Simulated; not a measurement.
# The cost of calculations on MoF6

MoF6 has 7 atoms, and is taken here with a charge of +1 and with spin multiplicity 2. A run at the CCSD(T)/def2-TZVPP level (242 basis functions) needed 72 s, on one NVIDIA H100 GPU and 2 threads of an AMD EPYC 7R13 (Zen 3).

Neighbour distances: Mo–F 1.82 Å. Single points, run with an electronic-structure code. Settings: unrestricted; core potential.

| Method | Basis | Energy (hartree) | Correlation energy (hartree) | Wall time | Hardware | Notes |
| --- | --- | --- | --- | --- | --- | --- |
| PBE-D4 | def2-TZVPP (242 functions) | −666.77238 | – | 55 s | 2 threads, AMD EPYC 7R13 (Zen 3) |  |
| r²SCAN-D4 | def2-TZVPP (242 functions) | −667.07410 | – | 2.1 min | 2 threads, AMD EPYC 7R13 (Zen 3) |  |
| B3LYP-D4 | def2-TZVPP (242 functions) | −667.24868 | – | 1.7 min | 2 threads, AMD EPYC 7R13 (Zen 3) |  |
| PBE0-D4 | def2-TZVPP (242 functions) | −666.62939 | – | 2.6 min | 2 threads, AMD EPYC 7R13 (Zen 3) |  |
| ωB97M-V | def2-TZVPP (242 functions) | −666.95014 | – | 8.3 min | 2 threads, AMD EPYC 7R13 (Zen 3) |  |
| B2PLYP | def2-TZVPP (242 functions) | −666.80770 | – | 5.9 min | 2 threads, AMD EPYC 7R13 (Zen 3) | 6 frozen orbitals |
| MP2 | def2-QZVPP (423 functions) | −666.29275 | −2.26244 | 36 s | 1 × NVIDIA H100 + 2 threads, AMD EPYC 7R13 (Zen 3) | 6 frozen orbitals |
| CCSD(T) | def2-TZVPP (242 functions) | −666.11696 | −2.12441 | 72 s | 1 × NVIDIA H100 + 2 threads, AMD EPYC 7R13 (Zen 3) | 6 frozen orbitals |

No ratio to PBE-D4/def2-TZVPP is drawn for the higher levels, because of different hardware or settings or searches for a lower state.

The CCSD(T)/def2-TZVPP run was launched with `dft run in.yaml --threads 2 --pin off --events-out ev --progress --plain --max-ram 32768MiB --backend cuda --devices 0, --max-vram 18GiB`.

Each time is the wall time of a single run on a host shared with other jobs, which makes it rough. Other jobs may have used the GPU too. The times of the program are those of a development build of December 2026. Unless noted, its times include a search for a lower state from other starts. The results hold for the settings shown, and need not be converged.
